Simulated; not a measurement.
# CuN3H9F3: results and run times by method

CuN3H9F3 has 16 atoms, and is taken here with a charge of −1 and with spin multiplicity 2. A run at the RPA@PBE/def2-SVPD level (235 basis functions) took 15 s, on 4 threads of an Arm Neoverse V2, building on an earlier run. Every run below took under a minute.

Neighbour distances: Cu–F 1.87 to 1.96 Å, Cu–N 2.16 Å, N–H 1.01 to 1.03 Å. No bond of normal length joins CuNH3F3, NH3 and NH3, which come within 1.98 Å. Single points, computed with an electronic-structure code. Settings: unrestricted; no search from other starts; started from an earlier run. Each run used 4 threads of an Arm Neoverse V2.

| Method | Basis | Energy (hartree) | Correlation energy (hartree) | Wall time | Notes |
| --- | --- | --- | --- | --- | --- |
| PBE-D4 | def2-TZVPD (360 functions) | −2109.39234 | – | 13 s | also forces |
| revPBE-D4 | def2-TZVPD (360 functions) | −2109.88601 | – | 12 s |  |
| r²SCAN-D4 | def2-TZVPD (360 functions) | −2109.89674 | – | 20 s |  |
| PBE0-D4 | def2-TZVPD (360 functions) | −2109.39504 | – | 24 s |  |
| MP2 | def2-SVPD (235 functions) | −2106.97083 | −1.48532 | 14 s | 15 frozen orbitals |
| RPA@PBE | def2-SVPD (235 functions) | −2107.62551 | −2.31201 | 15 s | 15 frozen orbitals |

No ratio to PBE-D4/def2-TZVPD is drawn for the higher levels, since the runs differ in settings.

The RPA@PBE/def2-SVPD run was launched with `dft run in.yaml --threads 4 --pin off --events-out ev --progress --plain --max-ram 4787MiB`.

Each time is the wall time of a single run on a host shared with other jobs, which makes it rough. The program was a development build of December 2026, and later builds may differ in speed. The results hold for the settings shown, and need not be converged.
